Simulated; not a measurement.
# NO2 at 3 levels of theory: results, times and hardware

NO2 has 3 atoms, and is taken here as neutral and with spin multiplicity 2. A geometry optimisation at the PBE0/def2-TZVP level (93 basis functions) needed 45 s, on 1 thread of an Arm Neoverse N1. Every run below took under a minute.

Neighbour distances: O–O 1.26 Å, N–O 1.17 Å. Single points, computed with an electronic-structure code. Settings: unrestricted. Each one ran with 2 threads of an Intel Xeon Platinum 8259CL (Cascade Lake).

| Method | Basis | Energy (hartree) | Wall time | Notes |
| --- | --- | --- | --- | --- |
| r²SCAN-D4 | def2-SVP (42 functions) | −204.68002 | 0.93 s | no search from other starts |
| HF | STO-3G (15 functions) | −201.24514 | 0.20 s |  |

No ratio is drawn from the two times, since the runs differ in settings. ⟨S²⟩ of the unrestricted determinant reaches 1.62, against 0.75 for a pure spin state.

Neighbour distances at the start: O–O 1.26 Å, N–O 1.17 Å. Geometry optimisation, run with an electronic-structure code. Settings: def2-TZVP (93 functions); unrestricted. PBE0 took 45 s on 1 thread of an Arm Neoverse N1. Result: energy −204.81262 hartree, dipole 1.27 D.

⟨S²⟩ of the unrestricted determinant reaches 1.03, against 0.75 for a pure spin state.

The PBE0/def2-TZVP run was launched with `dft run in.yaml --threads 1 --pin off --events-out ev --progress --plain --max-ram 2176MiB`.

Each time is the wall time of a single run on a host shared with other jobs, which makes it rough. The program was a development build of December 2026, and later builds may differ in speed. Unless noted, its times include a search for a lower state from other starts. Results belong to these settings; their convergence is not shown here.
